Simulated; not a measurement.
# The cost of calculations on NaSrHfSbO6

The system is a crystal of composition NaSrHfSbO6. A run at the r²SCAN level (10 atoms, 6×6×6 k mesh) took 1.9 min, on 2 threads of an Intel Xeon at 2.5 GHz (Skylake/Cascade Lake). Every run below took under five minutes.

Cell: 10 atoms, space group F-43m, edges of 5.729 Å, angles of 60°, 13.30 Å³ per atom. Single points with forces and stress, computed with an electronic-structure code. Settings: no spin polarisation.
- PBE-D3(BJ) (plane waves to 420 eV with PAW; 4×4×4 mesh): 3.1 s on 2 threads of an Intel Xeon 6975P-C (Granite Rapids); gap 3.32 eV, pressure −1.9 GPa, largest force 0.212 eV/Å
- r²SCAN (plane waves to 500 eV with PAW; 6×6×6 mesh; also Bader charges and fields on a grid): 1.9 min on 2 threads of an Intel Xeon at 2.5 GHz (Skylake/Cascade Lake); gap 4.04 eV, pressure −4.2 GPa, largest force 0.466 eV/Å

No cost ratio is given, since the runs differ in hardware and settings.

The r²SCAN run was launched with `dft run input.yaml --threads 2 --pin off --max-ram 4096MiB --backend cpu --events-out ev --progress --plain --runs-dir out`.

Each time is the wall time of a single run on a host shared with other jobs, which makes it rough. The program was a development build of December 2026, and later builds may differ in speed. Gaps are read on the k mesh, which can miss the band edges. Results belong to these settings; their convergence is not shown here.
